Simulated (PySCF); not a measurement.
# The cost of calculations on C3N3Tl

C3N3Tl has 7 atoms, and is taken here as neutral and with spin multiplicity 1. A run at the TPSSh level (110 basis functions) needed 6.8 s in PySCF, on 2 threads of an Arm Neoverse V1, building on an earlier run. Every run below took under ten seconds.

Neighbour distances: Tl–C 2.13 Å, C–N 1.16 Å. Single points with forces, run with PySCF 2.14.0. Settings: Tl def2-SVP with ECP60, C def2-SVP, N def2-SVP (110 functions); density fitting; started from an earlier run. Hardware for each run: 2 threads of an Arm Neoverse V1.
- revPBE: 5.3 s; energy −450.77024 hartree, HOMO–LUMO gap 4.32 eV, dipole 0.01 D
- M06-L: 7.3 s; energy −450.82796 hartree, HOMO–LUMO gap 4.82 eV, dipole 0.01 D
- TPSS: 8.0 s; energy −450.75630 hartree, HOMO–LUMO gap 4.51 eV, dipole 0.01 D
- TPSSh: 6.8 s; energy −450.70954 hartree, HOMO–LUMO gap 5.40 eV, dipole 0.01 D

No ratio to revPBE is drawn for M06-L, TPSS or TPSSh, because of a start from an earlier run.

The TPSSh run was launched with `OMP_NUM_THREADS=2 python run.py`.

Each time is the wall time of a single run on a shared host, where other jobs can slow it. Results belong to these settings; their convergence is not shown here.
